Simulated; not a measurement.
# How long does PBE0 take for C2H6O2Si?

C2H6O2Si has 11 atoms, and is taken here with a charge of −1 and with spin multiplicity 2. A run at the PBE0-D4/def2-TZVPD level (251 basis functions) finished in 34 s, on 4 threads of an Arm Neoverse V2, building on an earlier run. Every run below took under a minute.

Neighbour distances include: Si–O 1.72 Å, C–O 1.21 to 1.35 Å, C–C 1.50 Å, Si–H 1.49 Å. Single points, run with an electronic-structure code. Settings: no search from other starts. Hardware for each run: 4 threads of an Arm Neoverse V2.
- PBE-D4 (def2-TZVPD, 251 functions; unrestricted; started from an earlier run): 15 s; energy −519.48159 hartree
- r²SCAN-D4 (def2-TZVPD, 251 functions; unrestricted; started from an earlier run): 27 s; energy −519.73842 hartree
- HSE06-D3(BJ) (def2-SVP, 104 functions; restricted open-shell; density fitting; also forces): 2.8 s; energy −519.07527 hartree
- PBE0-D4 (def2-TZVPD, 251 functions; unrestricted; started from an earlier run): 34 s; energy −519.50883 hartree

No ratio to PBE-D4/def2-TZVPD is drawn for r²SCAN-D4/def2-TZVPD, HSE06-D3(BJ)/def2-SVP or PBE0-D4/def2-TZVPD, because of different settings or a start from an earlier run. The highest filled level lies above zero in at least one run, where the extra charge is then held only by the finite basis.

The PBE0-D4/def2-TZVPD run was launched with `dft run in.yaml --threads 4 --pin off --events-out ev --progress --plain --max-ram 3916MiB`.

Each time is the wall time of a single run on a host shared with other jobs, which makes it rough. The program was a development build of December 2026, and later builds may differ in speed. The results hold for the settings shown, and need not be converged.
